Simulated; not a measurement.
# GaSiN2H: results and run times by method

GaSiN2H (SMILES N=[Si]=[N][Ga]) has 5 atoms, and is taken here as neutral and with spin multiplicity 1. A run at the CCSD(T)/def2-TZVP level (153 basis functions) took 26 s, on 1 thread of an Intel Xeon 6975P-C (Granite Rapids).

Neighbour distances: Ga–N 1.86 Å, Si–N 1.58 Å, N–H 1.01 Å. Single points, run with an electronic-structure code. Hardware for each run: 1 thread of an Intel Xeon 6975P-C (Granite Rapids).

| Method | Basis | Energy (hartree) | Correlation energy (hartree) | HOMO–LUMO gap (eV) | Dipole (D) | Wall time | Notes |
| --- | --- | --- | --- | --- | --- | --- | --- |
| PBE0 | def2-TZVPD (180 functions) | −2323.98467 | – | 4.85 | 1.27 | 6.0 s | also forces |
| CCSD(T) | def2-TZVP (153 functions) | −2322.43654 | −0.74851 | – | – | 26 s | 16 frozen orbitals |

No cost ratio is given, since the runs differ in settings.

Another geometry was used too. Neighbour distances: Ga–N 1.91 Å, Si–N 1.61 to 1.62 Å, N–H 1.01 Å. Single point, computed with an electronic-structure code. Settings: def2-SVP (83 functions); no search from other starts. r²SCAN-D4 took 1.7 s on 1 thread of an Intel Xeon 6975P-C (Granite Rapids). Result: energy −2323.90559 hartree, HOMO–LUMO gap 3.72 eV.

The CCSD(T)/def2-TZVP run was launched with `dft run input.yaml --threads 1 --pin off --max-ram 2610MiB --events-out events.jsonl --progress --plain --runs-dir runs`.

Times are wall-clock times, each measured once on a shared host, where other jobs can slow it. The times of the program are those of a development build of December 2026. Unless noted, its times include a search for a lower state from other starts. The results hold for the settings shown, and need not be converged.
